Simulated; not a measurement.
# The cost of calculations on C2H4Al2

C2H4Al2 (SMILES [Al][CH]=[CH][AlH2]) has 8 atoms, and is taken here as neutral and with spin multiplicity 1. A run at the CCSD(T)/def2-TZVP level (160 basis functions) needed 32 s, on 2 threads of an Intel Xeon at 2.5 GHz (Skylake/Cascade Lake). Every run below took under a minute.

Neighbour distances: Al–C 1.97 to 1.99 Å, C–C 1.36 Å, Al–H 1.55 to 1.56 Å, C–H 1.10 Å. Single points, run with an electronic-structure code. Each run used 2 threads of an Intel Xeon at 2.5 GHz (Skylake/Cascade Lake).

| Method | Basis | Energy (hartree) | HOMO–LUMO gap (eV) | Wall time | Notes |
| --- | --- | --- | --- | --- | --- |
| r²SCAN-D4 | def2-SVP (84 functions) | −563.07188 | 2.24 | 2.3 s | no search from other starts |
| HF | STO-3G (32 functions) | −555.04721 | – | 0.33 s |  |

No cost ratio is given, since the runs differ in settings.

Another geometry was used too. Neighbour distances: Al–C 1.95 to 1.99 Å, C–C 1.36 Å, Al–H 1.59 Å, C–H 1.10 to 1.13 Å. Single point, run with an electronic-structure code. Settings: def2-TZVP (160 functions). CCSD(T) (12 frozen orbitals) took 32 s on 2 threads of an Intel Xeon at 2.5 GHz (Skylake/Cascade Lake). Result: energy −562.38132 hartree, correlation energy −0.50821 hartree.

The CCSD(T)/def2-TZVP run was launched with `dft run input.yaml --threads 2 --pin off --max-ram 4350MiB --events-out events.jsonl --progress --plain --runs-dir runs`.

Times are wall-clock times, each measured once on a host shared with other jobs, which makes it rough. The program was a development build of December 2026, and later builds may differ in speed. Unless noted, its times include a search for a lower state from other starts. The results hold for the settings shown, and need not be converged.
